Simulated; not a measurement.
# The cost of calculations on Zn7Te6

Zn7Te6 has 13 atoms, and is taken here with a charge of +1 and with spin multiplicity 2. A run at the RPA@PBE/def2-SVP level (373 basis functions) took 15 s, on one NVIDIA H100 GPU and 2 threads of an AMD EPYC 7R13 (Zen 3), building on an earlier run.

Neighbour distances: Te–Te 2.77 to 2.78 Å, Zn–Te 2.58 to 2.81 Å, Zn–Zn 2.40 to 2.92 Å. Single points, computed with an electronic-structure code. Settings: unrestricted; no search from other starts; core potential; started from an earlier run. Each one ran with one NVIDIA H100 GPU and 2 threads of an AMD EPYC 7R13 (Zen 3).

| Method | Basis | Energy (hartree) | Correlation energy (hartree) | Wall time | Notes |
| --- | --- | --- | --- | --- | --- |
| PBE-D4 | def2-SVP (373 functions) | −14060.42401 | – | 13 s |  |
| r²SCAN-D4 | def2-TZVP (636 functions) | −14064.72433 | – | 12 s | density fitting |
| PBE0-D4 | def2-SVP (373 functions) | −14060.70549 | – | 15 s |  |
| MP2 | def2-SVP (373 functions) | −14047.87002 | −2.81065 | 25 s | 87 frozen orbitals |
| RPA@PBE | def2-SVP (373 functions) | −14048.57406 | −3.72665 | 15 s | 87 frozen orbitals |

No ratio to PBE-D4/def2-SVP is drawn for the higher levels, because of different settings or a start from an earlier run.

The RPA@PBE/def2-SVP run was launched with `dft run in.yaml --threads 2 --pin off --events-out ev --progress --plain --max-ram 32768MiB --backend cuda --devices 0, --max-vram 18GiB`.

Times are wall-clock times, each measured once on a host shared with other jobs, which makes it rough. Other jobs may have used the GPU too. The program was a development build of December 2026, and later builds may differ in speed. The results hold for the settings shown, and need not be converged.
